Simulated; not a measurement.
# C2H3Si: results and run times by method

C2H3Si has 6 atoms, and is taken here with a charge of −1 and with spin multiplicity 1. A run at the CCSD(T)/def2-TZVPPD level (173 basis functions) finished in 9.5 s, on 2 threads of an Arm Neoverse V2.

Neighbour distances: Si–C 1.64 Å, C–C 1.47 Å, C–H 1.10 Å. Single points, computed with an electronic-structure code. Settings: def2-TZVPPD (173 functions). Hardware for each run: 2 threads of an Arm Neoverse V2.
- PBE-D4: 1.6 s; energy −367.23582 hartree
- r²SCAN-D4: 3.1 s; energy −367.40717 hartree
- B3LYP-D4: 2.4 s; energy −367.51588 hartree
- PBE0-D4: 1.9 s; energy −367.26359 hartree, HOMO–LUMO gap 4.05 eV
- ωB97M-V: 7.0 s; energy −367.42238 hartree
- CCSD(T) (7 frozen orbitals): 9.5 s; energy −366.86482 hartree, correlation energy −0.51294 hartree

At the same numerical settings on the same kind of machine, r²SCAN-D4 took about 1.9 times as long as PBE-D4, ωB97M-V about 4.4 times and CCSD(T) about 5.9 times.

The CCSD(T) run was launched with `dft run in.yaml --threads 2 --pin off --events-out ev --progress --plain --max-ram 4352MiB`.

Times are wall-clock times, each measured once on a shared host, where other jobs can slow it. The program was a development build of December 2026, and later builds may differ in speed. Unless noted, its times include a search for a lower state from other starts. The results hold for the settings shown, and need not be converged.
